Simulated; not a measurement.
# CH4GeOSe at 8 levels of theory: results, times and hardware

CH4GeOSe (SMILES O=[CH][GeH2][SeH]) has 8 atoms, and is taken here as neutral and with spin multiplicity 1. A run at the CCSD(T)/def2-TZVPP level (214 basis functions) needed 2.2 min, on 4 threads of an Arm Neoverse V2. Every run below took under five minutes.

Neighbour distances include: Ge–Se 2.36 Å, Ge–C 2.01 Å, C–O 1.20 Å, Se–H 1.47 Å. Single points, run with an electronic-structure code. Each one ran with 4 threads of an Arm Neoverse V2.

| Method | Basis | Energy (hartree) | Correlation energy (hartree) | HOMO–LUMO gap (eV) | Dipole (D) | Wall time | Notes |
| --- | --- | --- | --- | --- | --- | --- | --- |
| PBE-D4 | def2-TZVPP (214 functions) | −4593.53757 | – | 2.75 | 1.00 | 2.0 s | also forces |
| r²SCAN-D4 | def2-TZVPP (214 functions) | −4594.25790 | – | 3.19 | 1.04 | 4.0 s | also forces |
| B3LYP-D4 | def2-TZVPP (214 functions) | −4594.43322 | – | 4.67 | 1.19 | 4.0 s | also forces |
| PBE0-D4 | def2-TZVPP (214 functions) | −4593.66710 | – | 5.12 | – | 2.8 s |  |
| ωB97X-V | def2-TZVPP (214 functions) | −4593.88694 | – | 9.71 | – | 7.0 s |  |
| B2PLYP | def2-TZVPP (214 functions) | −4593.50547 | – | – | – | 4.9 s | 20 frozen orbitals |
| MP2 | def2-QZVPP (412 functions) | −4591.92318 | −1.51110 | – | – | 18 s | 20 frozen orbitals |
| CCSD(T) | def2-TZVPP (214 functions) | −4591.29147 | −0.97387 | – | – | 2.2 min | 20 frozen orbitals |

On like hardware and at like settings, r²SCAN-D4/def2-TZVPP took about 2.0 times as long as PBE-D4/def2-TZVPP, and B3LYP-D4/def2-TZVPP about 2.0 times. No ratio to PBE-D4/def2-TZVPP is drawn for the other higher levels, since the runs differ in settings.

The CCSD(T)/def2-TZVPP run was launched with `dft run in.yaml --threads 4 --pin off --events-out ev --progress --plain --max-ram 10444MiB`.

Each time is the wall time of a single run on a shared host, where other jobs can slow it. The program was a development build of December 2026, and later builds may differ in speed. Unless noted, its times include a search for a lower state from other starts. Results belong to these settings; their convergence is not shown here.
